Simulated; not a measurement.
# C8H16: results and run times by method

C8H16 (SMILES CCCC1CCCC1) has 24 atoms, and is taken here as neutral and with spin multiplicity 1. A run at the MP2/cc-pVTZ level (456 basis functions) finished in 18 s, on 4 threads of an Arm Neoverse V1.

Neighbour distances: C–C 1.52 to 1.55 Å, C–H 1.09 to 1.10 Å. Single points, computed with an electronic-structure code. Hardware for each run: 4 threads of an Arm Neoverse V1.

| Method | Basis | Energy (hartree) | Dipole (D) | Wall time | Notes |
| --- | --- | --- | --- | --- | --- |
| PBE-D4 | def2-TZVPP | −314.17583 | 0.11 | 8.5 s | also forces |
| r²SCAN-D4 | def2-TZVPP | −314.41395 | 0.10 | 15 s | also forces |
| B3LYP-D4 | def2-TZVPP | −314.65321 | 0.11 | 15 s | also forces |
| PBE0-D4 | def2-TZVPP | −314.23769 | 0.10 | 14 s | also forces |
| ωB97M-V | def2-TZVPP | −314.43049 | 0.10 | 33 s | also forces |
| B2PLYP | def2-TZVPP | −314.30058 | – | 26 s |  |
| MP2 | cc-pVTZ (456 functions) | −313.76630 | – | 18 s |  |

At the same numerical settings on the same kind of machine, r²SCAN-D4/def2-TZVPP took about 1.7 times as long as PBE-D4/def2-TZVPP, and ωB97M-V/def2-TZVPP about 3.9 times. No ratio to PBE-D4/def2-TZVPP is drawn for B2PLYP/def2-TZVPP or MP2/cc-pVTZ, since the runs differ in settings.

The MP2/cc-pVTZ run was launched with `dft run input.yaml --threads 4 --pin off --max-ram 11264MiB --backend cpu --events-out ev --progress --plain --runs-dir out`.

Each time is the wall time of a single run on a shared host, where other jobs can slow it. The program was a development build of December 2026, and later builds may differ in speed. Unless noted, its times include a search for a lower state from other starts. Results belong to these settings; their convergence is not shown here.
